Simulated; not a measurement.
# How long does CCSD(T) take for SnSiCl2?

SnSiCl2 has 4 atoms, and is taken here as neutral and with spin multiplicity 1. A run at the CCSD(T)/def2-TZVP level (161 basis functions) needed 47 s, on 2 threads of an Arm Neoverse V1. Every run below took under a minute.

Neighbour distances: Sn–Cl 2.66 Å, Sn–Si 2.63 Å, Si–Cl 2.35 Å. Single points, computed with an electronic-structure code. Settings: core potential. Each run used 2 threads of an Arm Neoverse V1.

| Method | Basis | Energy (hartree) | Correlation energy (hartree) | HOMO–LUMO gap (eV) | Dipole (D) | Wall time | Notes |
| --- | --- | --- | --- | --- | --- | --- | --- |
| PBE0 | def2-TZVPD (191 functions) | −1423.89314 | – | 3.54 | 2.73 | 7.5 s | also forces |
| CCSD(T) | def2-TZVP (161 functions) | −1422.22579 | −0.84723 | – | – | 47 s | 19 frozen orbitals |

No cost ratio is given, since the runs differ in settings.

The CCSD(T)/def2-TZVP run was launched with `dft run input.yaml --threads 2 --pin off --max-ram 4350MiB --events-out events.jsonl --progress --plain --runs-dir runs`.

Times are wall-clock times, each measured once on a shared host, where other jobs can slow it. The times of the program are those of a development build of December 2026. Unless noted, its times include a search for a lower state from other starts. The results hold for the settings shown, and need not be converged.
